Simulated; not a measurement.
# The cost of calculations on Si9O18

The system is a slab of composition Si9O18. A relaxation of the atoms at the r²SCAN level (27 atoms, 6×5×1 k mesh) needed 48 min, on 4 threads of an Intel Xeon at 2.5 GHz (Skylake/Cascade Lake).

Cell: 27 atoms, edges of 8.066, 8.066 and 23.495 Å, angles of 90°, 90° and 120°. Single point with forces and fields on a grid, run with an electronic-structure code. Settings: plane waves to 420 eV with PAW; a 6×6×1 k mesh; no spin polarisation. PBE-D3(BJ) took 27 s on 4 threads of an Intel Xeon Platinum 8175M (Skylake). Result: gap 6.72 eV, largest force 0.063 eV/Å.

Another structure of this composition, at the start: 27 atoms, edges of 4.925, 5.417 and 27.177 Å, angles of 90°. Relaxation of the atoms, computed with an electronic-structure code. Further output: fields on a grid. Settings: plane waves to 500 eV with PAW; a 6×5×1 k mesh; no spin polarisation. r²SCAN took 48 min on 4 threads of an Intel Xeon at 2.5 GHz (Skylake/Cascade Lake). Result: gap 2.18 eV.

The r²SCAN run was launched with `dft run input.yaml --threads 4 --pin off --max-ram 10240MiB --backend cpu --events-out ev --progress --plain --runs-dir out`.

Each time is the wall time of a single run on a host shared with other jobs, which makes it rough. The program was a development build of December 2026, and later builds may differ in speed. Gaps lie between the cell's highest filled and lowest empty level on the k mesh. The results hold for the settings shown, and need not be converged.
